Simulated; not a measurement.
Timings for AlH5O: PBE, CCSD(T) and more

AlH5O has 7 atoms, and is taken here as neutral and with spin multiplicity 1. A run at the CCSD(T)/def2-TZVPP level (143 basis functions) needed 6.0 s, on 2 threads of an Intel Xeon Platinum 8488C (Sapphire Rapids). Every run below took under ten seconds.

Neighbour distances: Al–O 1.70 Å, Al–H 1.58 to 1.59 Å, O–H 0.96 Å, H–H 0.75 Å. No bond of normal length joins AlH3O and H2, which come within 2.38 Å. Single points, computed with an electronic-structure code. Each run used 2 threads of an Intel Xeon Platinum 8488C (Sapphire Rapids).

Method     Basis                       Energy (hartree)  Correlation energy (hartree)  HOMO–LUMO gap (eV)  Wall time  Notes
LDA        def2-TZVPP (143 functions)  −319.05691        –                             –                   0.50 s
PBE-D4     def2-TZVPP (143 functions)  −320.48206        –                             –                   0.75 s
B97M-V     def2-TZVPP (143 functions)  −320.63439        –                             –                   2.9 s
r²SCAN-D4  def2-TZVPP (143 functions)  −320.64411        –                             –                   1.3 s
HF         STO-3G (19 functions)       −315.71282        –                             –                   0.10 s
B3LYP-D4   def2-TZVPP (143 functions)  −320.75151        –                             –                   0.95 s
PBE0-D4    def2-TZVPP (143 functions)  −320.50917        –                             8.02                1.0 s
ωB97M-V    def2-TZVPP (143 functions)  −320.65401        –                             –                   2.4 s
PBE-QIDH   def2-TZVPP (143 functions)  −320.41322        –                             –                   1.6 s      6 frozen orbitals
MP2        def2-QZVPP (277 functions)  −320.15091        −0.39355                      –                   4.7 s      6 frozen orbitals
RPA@PBE    def2-TZVPP (143 functions)  −320.35055        −0.63363                      –                   1.9 s      6 frozen orbitals
CCSD(T)    def2-TZVPP (143 functions)  −320.14641        −0.40113                      –                   6.0 s      6 frozen orbitals

On like hardware and at like settings, PBE-QIDH/def2-TZVPP took about 0.54 times as long as B97M-V/def2-TZVPP, RPA@PBE/def2-TZVPP about 0.68 times and CCSD(T)/def2-TZVPP about 2.1 times. A ratio under one can come from fewer iterations or a quieter host. No ratio to B97M-V/def2-TZVPP is drawn for B3LYP-D4/def2-TZVPP or MP2/def2-QZVPP, because of different settings or a very short run.

The CCSD(T)/def2-TZVPP run was launched with:
    dft run in.yaml --threads 2 --pin off --events-out ev --progress --plain --max-ram 4352MiB

Times are wall-clock times, each measured once on a shared host, where other jobs can slow it. The program was a development build of December 2026, and later builds may differ in speed. Unless noted, its times include a search for a lower state from other starts. The results hold for the settings shown, and need not be converged.
